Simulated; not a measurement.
C8H10O: results and run times by method

C8H10O (SMILES Cc1cccc(C)c1O) has 19 atoms, and is taken here as neutral and with spin multiplicity 3, which need not be its ground state. A run at the B3LYP-D4/def2-TZVP level (339 basis functions) took 2.4 min, on 4 threads of an Intel Xeon at 2.5 GHz (Skylake/Cascade Lake). Every run below took under five minutes.

Neighbour distances: C–O 1.37 Å, C–C 1.39 to 1.50 Å, O–H 0.96 Å, C–H 1.08 to 1.10 Å. Single point with forces, run with an electronic-structure code. Settings: def2-TZVP (339 functions); unrestricted. B3LYP-D4 took 2.4 min on 4 threads of an Intel Xeon at 2.5 GHz (Skylake/Cascade Lake). Result: energy −386.13526 hartree, dipole 1.52 D.

Another geometry was used too. Neighbour distances: C–O 1.37 Å, C–C 1.38 to 1.50 Å, O–H 0.96 Å, C–H 1.08 to 1.09 Å. Single point, run with an electronic-structure code. Settings: def2-SVP (176 functions); unrestricted; no search from other starts. r²SCAN-D4 took 7.2 s on 4 threads of an Arm Neoverse V1. Result: energy −385.45599 hartree.

The B3LYP-D4/def2-TZVP run was launched with:
    dft run input.yaml --threads 4 --pin off --max-ram 11264MiB --backend cpu --events-out ev --progress --plain --runs-dir out

Times are wall-clock times, each measured once on a shared host, where other jobs can slow it. The program was a development build of December 2026, and later builds may differ in speed. Unless noted, its times include a search for a lower state from other starts. The results hold for the settings shown, and need not be converged.
